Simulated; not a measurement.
# Timings for Ti3ZnH: PBE and r²SCAN

The system is a crystal of composition Ti3ZnH. A run at the r²SCAN level (5 atoms, 10×10×10 k mesh) finished in 44 s, on 1 thread of an Intel Xeon 6975P-C (Granite Rapids). Every run below took under a minute.

Cell: 5 atoms, space group Pm-3m, edges of 4.047 Å, angles of 90°, 13.26 Å³ per atom. Single points with forces and stress, run with an electronic-structure code. Settings: no spin polarisation. Each run used 1 thread of an Intel Xeon 6975P-C (Granite Rapids).

| Method | Basis | k mesh | Gap (eV) | Pressure (GPa) | Wall time | Notes |
| --- | --- | --- | --- | --- | --- | --- |
| PBE | PAW, 420 eV | 4×4×4 | none | 0.1 | 0.82 s |  |
| r²SCAN | PAW, 500 eV | 10×10×10 | none | −1.8 | 44 s | also bands on a path, DOS, Bader charges, populations and fields on a grid |

No cost ratio is given, since the runs differ in settings.

The r²SCAN run was launched with `dft run input.yaml --threads 1 --pin off --max-ram 3072MiB --backend cpu --events-out ev --progress --plain --runs-dir out`.

Times are wall-clock times, each measured once on a host shared with other jobs, which makes it rough. The program was a development build of December 2026, and later builds may differ in speed. The results hold for the settings shown, and need not be converged.
